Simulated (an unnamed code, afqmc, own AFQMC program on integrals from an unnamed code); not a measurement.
SnHO2 at 9 levels of theory: results, times and hardware

SnHO2 has 4 atoms, and is taken here with a charge of +1 and with spin multiplicity 3, which need not be its ground state. A run at the CCSD(T)/def2-QZVPP level (226 basis functions) finished in 17 s in the unnamed code, on one NVIDIA H100 GPU and 1 thread of an AMD EPYC 7R13 (Zen 3).

Neighbour distances: Sn–O 1.87 Å, Sn–H 1.70 Å. Single points, run with the unnamed code. Settings: unrestricted; core potential.

Method    Basis                       Energy (hartree)  Correlation energy (hartree)  Wall time  Hardware                                           Notes
PBE       def2-TZVP (118 functions)   −364.77471        –                             17 s       1 thread, AMD EPYC 7R13 (Zen 3)
r²SCAN    def2-TZVP (118 functions)   −364.94317        –                             19 s       1 thread, AMD EPYC 7R13 (Zen 3)
B3LYP     def2-TZVP (118 functions)   −364.99976        –                             8.5 s      1 thread, AMD EPYC 7R13 (Zen 3)
PBE0      def2-TZVP (118 functions)   −364.77579        –                             8.5 s      1 thread, AMD EPYC 7R13 (Zen 3)
ωB97M-V   def2-TZVP (118 functions)   −364.83773        –                             32 s       1 thread, AMD EPYC 7R13 (Zen 3)
B2PLYP    def2-TZVP (118 functions)   −364.55690        –                             13 s       1 thread, AMD EPYC 7R13 (Zen 3)                    11 frozen orbitals
CCSD(T)   def2-TZVPP (126 functions)  −363.82247        −0.49648                      11 s       1 × NVIDIA H100 + 1 thread, AMD EPYC 7R13 (Zen 3)  11 frozen orbitals
CCSD(T)   def2-QZVPP (226 functions)  −363.87010        −0.53397                      17 s       1 × NVIDIA H100 + 1 thread, AMD EPYC 7R13 (Zen 3)  11 frozen orbitals
CCSDT(Q)  def2-SVP (59 functions)     −363.49674        −0.39265                      14 s       1 × NVIDIA H100 + 1 thread, AMD EPYC 7R13 (Zen 3)  11 frozen orbitals

No ratio to PBE/def2-TZVP is drawn for the higher levels, because of different hardware or settings or searches for a lower state.

The geometry is the same as above. Single point, run with afqmc (an in-house AFQMC program). Settings: def2-SVP (59 functions); unrestricted; 16 correlated electrons; integrals made beforehand. AFQMC/CISD (phaseless, with the CISD trial state; statistical error 0.23 millihartree) result: energy −363.49544 hartree.

The CCSD(T)/def2-QZVPP run was launched with:
    dft run in.yaml --threads 1 --pin off --events-out ev --progress --plain --max-ram 16896MiB --backend cuda --devices 0, --max-vram 18GiB

Times are wall-clock times, each measured once on a host shared with other jobs, which makes it rough. Other jobs may have used the GPU too. The times of the unnamed code are those of a development build of December 2026. Unless noted, its times include a search for a lower state from other starts. The results hold for the settings shown, and need not be converged.
